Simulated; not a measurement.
# Timings for CH2GaNO: PBE, PBE0 and more

CH2GaNO has 6 atoms, and is taken here as neutral and with spin multiplicity 3, which need not be its ground state. A run at the PBE0-D4/def2-TZVP level (153 basis functions) needed 2.3 s, on 4 threads of an AMD EPYC 7B13 (Zen 3). Every run below took under ten seconds.

Neighbour distances: Ga–N 1.84 Å, C–O 1.17 Å, C–N 1.20 Å, Ga–H 1.56 Å. Single points, run with an electronic-structure code. Settings: def2-TZVP (153 functions); unrestricted; no search from other starts. Each run used 4 threads of an AMD EPYC 7B13 (Zen 3).
- PBE-D4 (started from an earlier run): 1.8 s; energy −2093.60185 hartree
- r²SCAN-D4 (started from an earlier run): 3.6 s; energy −2093.97639 hartree
- PBE0-D4: 2.3 s; energy −2093.61928 hartree

No ratio to PBE-D4 is drawn for r²SCAN-D4 or PBE0-D4, because of different settings or a start from an earlier run.

The PBE0-D4 run was launched with `dft run in.yaml --threads 4 --pin off --events-out ev --progress --plain --max-ram 3916MiB`.

Times are wall-clock times, each measured once on a shared host, where other jobs can slow it. The times of the program are those of a development build of December 2026. Results belong to these settings; their convergence is not shown here.
